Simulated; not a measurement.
# What HF and r²SCAN cost for AgPF4

AgPF4 (SMILES [F][Ag-][P+](F)(F)F) has 6 atoms, and is taken here as neutral and with spin multiplicity 1. A run at the r²SCAN-D4/def2-SVP level (105 basis functions) took 2.8 s, on 2 threads of an Arm Neoverse V2. Every run below took under ten seconds.

Neighbour distances: Ag–P 2.56 Å, Ag–F 2.21 Å, P–F 1.57 to 1.64 Å. Single points, run with an electronic-structure code. Each run used 2 threads of an Arm Neoverse V2.

| Method | Basis | Energy (hartree) | HOMO–LUMO gap (eV) | Wall time | Notes |
| --- | --- | --- | --- | --- | --- |
| r²SCAN-D4 | def2-SVP (105 functions) | −887.19675 | 2.48 | 2.8 s | no search from other starts; core potential |
| HF | STO-3G (56 functions) | −5875.47938 | – | 2.7 s |  |

No cost ratio is given, since the runs differ in settings.

The r²SCAN-D4/def2-SVP run was launched with `dft run input.yaml --threads 2 --pin off --max-ram 5220MiB --events-out events.jsonl --progress --plain --runs-dir runs`.

Each time is the wall time of a single run on a host shared with other jobs, which makes it rough. The program was a development build of December 2026, and later builds may differ in speed. Unless noted, its times include a search for a lower state from other starts. Results belong to these settings; their convergence is not shown here.
